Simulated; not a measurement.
# C2H5FO2 at 4 levels of theory: results, times and hardware

C2H5FO2 (SMILES OCC(O)F) has 10 atoms, and is taken here as neutral and with spin multiplicity 1. A run at the MP2/def2-TZVPP level (225 basis functions) needed 4.8 s, on 2 threads of an Intel Xeon at 2.7 GHz.

Neighbour distances include: C–F 1.41 Å, C–O 1.36 to 1.41 Å, C–C 1.51 Å, O–H 0.97 Å. Single points, run with an electronic-structure code. Hardware for each run: 2 threads of an Intel Xeon at 2.7 GHz.

| Method | Basis | Energy (hartree) | Correlation energy (hartree) | HOMO–LUMO gap (eV) | Dipole (D) | Wall time | Notes |
| --- | --- | --- | --- | --- | --- | --- | --- |
| PBE0 | def2-TZVPD (239 functions) | −329.30515 | – | 8.61 | 1.64 | 7.5 s | also forces |
| MP2 | def2-TZVPP (225 functions) | −329.01981 | −1.07066 | – | – | 4.8 s | 5 frozen orbitals |
| CCSD(T) | def2-SVP (95 functions) | −328.43897 | −0.88965 | – | – | 6.6 s | 5 frozen orbitals |

No ratio to PBE0/def2-TZVPD is drawn for MP2/def2-TZVPP or CCSD(T)/def2-SVP, since the runs differ in settings.

Another geometry was used too. Neighbour distances include: C–F 1.39 Å, C–O 1.36 to 1.40 Å, C–C 1.53 Å, O–H 0.96 to 0.97 Å. Single point, run with an electronic-structure code. Settings: def2-SVP (95 functions); no search from other starts. r²SCAN-D4 took 1.1 s on 2 threads of an Intel Xeon at 2.7 GHz. Result: energy −329.08015 hartree.

The MP2/def2-TZVPP run was launched with `dft run input.yaml --threads 2 --pin off --max-ram 4350MiB --events-out events.jsonl --progress --plain --runs-dir runs`.

Times are wall-clock times, each measured once on a shared host, where other jobs can slow it. The program was a development build of December 2026, and later builds may differ in speed. Unless noted, its times include a search for a lower state from other starts. The results hold for the settings shown, and need not be converged.
